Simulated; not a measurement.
# How long does r²SCAN take for CaTiSbP3O12?

The system is a periodic cell of composition CaTiSbP3O12. A run at the r²SCAN level (36 atoms, 3×3×3 k mesh) took 4.7 min, on 1 thread of an Arm Neoverse V1. Every run below took under five minutes.

Cell: 36 atoms, space group R3c, edges of 9.025 Å, angles of 59.9°, 14.39 Å³ per atom. Single points with forces, stress, populations and field gradients, run with an electronic-structure code. Settings: a 3×3×3 k mesh; no spin polarisation. Each run used 1 thread of an Arm Neoverse V1.

| Method | Basis | Gap (eV) | Pressure (GPa) | Largest force (eV/Å) | Wall time | Notes |
| --- | --- | --- | --- | --- | --- | --- |
| PBE | PAW, 420 eV | 0.21 | 0.6 | 0.275 | 2.7 min |  |
| r²SCAN | PAW, 500 eV | 0.17 | −4.0 | 0.610 | 4.7 min | also fields on a grid |

No cost ratio is given, since the runs differ in settings.

The r²SCAN run was launched with `dft run input.yaml --threads 1 --pin off --max-ram 2560MiB --backend cpu --events-out ev --progress --plain --runs-dir out`.

Times are wall-clock times, each measured once on a shared host, where other jobs can slow it. The times of the program are those of a development build of December 2026. Gaps are read on the k mesh, which can miss the band edges. Results belong to these settings; their convergence is not shown here.
